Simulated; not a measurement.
The cost of calculations on C6H15ClSi

C6H15ClSi has 23 atoms, and is taken here as neutral and with spin multiplicity 3, which need not be its ground state. A run at the PBE0-D4/def2-TZVP level (350 basis functions) took 4.2 min, on 4 threads of an Intel Xeon at 2.5 GHz. Every run below took under five minutes.

Neighbour distances: Si–Cl 2.11 Å, Si–C 1.88 Å, C–C 1.53 Å, C–H 1.10 to 1.11 Å. Single points, run with an electronic-structure code. Settings: def2-TZVP (350 functions); unrestricted; no search from other starts. Each run used 4 threads of an Intel Xeon at 2.5 GHz.

Method     Energy (hartree)  Wall time  Notes
PBE-D4     −986.64774        56 s       started from an earlier run
r²SCAN-D4  −987.09488        94 s       started from an earlier run
PBE0-D4    −986.73734        4.2 min

No ratio to PBE-D4 is drawn for r²SCAN-D4 or PBE0-D4, because of different settings or a start from an earlier run.

The PBE0-D4 run was launched with:
    dft run in.yaml --threads 4 --pin off --events-out ev --progress --plain --max-ram 4787MiB

Times are wall-clock times, each measured once on a shared host, where other jobs can slow it. The program was a development build of December 2026, and later builds may differ in speed. The results hold for the settings shown, and need not be converged.
